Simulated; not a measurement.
CH6ClSSi: results and run times by method

CH6ClSSi has 10 atoms, and is taken here with a charge of −1 and with spin multiplicity 1. A run at the CCSD(T)/def2-TZVPPD level (289 basis functions) finished in 1.8 min, on 8 threads of an Arm Neoverse V2. Every run below took under five minutes.

Neighbour distances include: Si–S 2.68 Å, C–Cl 1.83 Å, Si–C 1.91 Å, S–H 1.34 Å. The geometry need not be a minimum. Single points, computed with an electronic-structure code. Hardware for each run: 8 threads of an Arm Neoverse V2.

Method     Basis                        Energy (hartree)  Correlation energy (hartree)  HOMO–LUMO gap (eV)  Wall time  Notes
LDA        def2-TZVPPD (289 functions)  −1185.27430       –                             –                   1.2 s
PBE-D4     def2-TZVPPD (289 functions)  −1189.13897       –                             –                   1.9 s
B97M-V     def2-TZVPPD (289 functions)  −1189.40851       –                             –                   7.0 s
r²SCAN-D4  def2-TZVPPD (289 functions)  −1189.59218       –                             –                   3.7 s
HF         STO-3G (38 functions)        −1174.06165       –                             –                   0.10 s
B3LYP-D4   def2-TZVPPD (289 functions)  −1189.77948       –                             –                   2.6 s
PBE0-D4    def2-TZVPPD (289 functions)  −1189.24315       –                             4.82                2.6 s
ωB97M-V    def2-TZVPPD (289 functions)  −1189.59990       –                             –                   7.0 s
PBE-QIDH   def2-TZVPPD (289 functions)  −1188.97738       –                             –                   4.4 s      16 frozen orbitals
MP2        def2-QZVPPD (495 functions)  −1188.19599       −0.76825                      –                   16 s       16 frozen orbitals
RPA@PBE    def2-TZVPPD (289 functions)  −1188.58247       −1.24722                      –                   4.1 s      16 frozen orbitals
CCSD(T)    def2-TZVPPD (289 functions)  −1188.20571       −0.81171                      –                   1.8 min    16 frozen orbitals

With matching settings and hardware, PBE-QIDH/def2-TZVPPD took about 2.4 times as long as PBE-D4/def2-TZVPPD, RPA@PBE/def2-TZVPPD about 2.2 times and CCSD(T)/def2-TZVPPD about 58 times. No ratio to PBE-D4/def2-TZVPPD is drawn for MP2/def2-QZVPPD, since the runs differ in settings.

The CCSD(T)/def2-TZVPPD run was launched with:
    dft run in.yaml --threads 8 --pin off --events-out ev --progress --plain --max-ram 19148MiB

Times are wall-clock times, each measured once on a host shared with other jobs, which makes it rough. The times of the program are those of a development build of December 2026. Unless noted, its times include a search for a lower state from other starts. The results hold for the settings shown, and need not be converged.
